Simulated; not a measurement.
C7H17BO at 3 levels of theory: results, times and hardware

C7H17BO has 26 atoms, and is taken here as neutral and with spin multiplicity 3, which need not be its ground state. A run at the PBE0-D4/def2-TZVP level (381 basis functions) finished in 46 s, on 4 threads of an Arm Neoverse V1. Every run below took under a minute.

Neighbour distances include: C–O 1.44 Å, B–O 1.37 Å, C–C 1.53 to 1.54 Å, B–C 1.59 Å. Single points, computed with an electronic-structure code. Settings: def2-TZVP (381 functions); unrestricted; no search from other starts. Hardware for each run: 4 threads of an Arm Neoverse V1.

Method     Energy (hartree)  Wall time  Notes
PBE-D4     −376.55530        18 s       started from an earlier run
r²SCAN-D4  −376.82607        34 s       started from an earlier run
PBE0-D4    −376.59640        46 s

No ratio to PBE-D4 is drawn for r²SCAN-D4 or PBE0-D4, because of different settings or a start from an earlier run.

The PBE0-D4 run was launched with:
    dft run in.yaml --threads 4 --pin off --events-out ev --progress --plain --max-ram 6963MiB

Each time is the wall time of a single run on a shared host, where other jobs can slow it. The times of the program are those of a development build of December 2026. The results hold for the settings shown, and need not be converged.
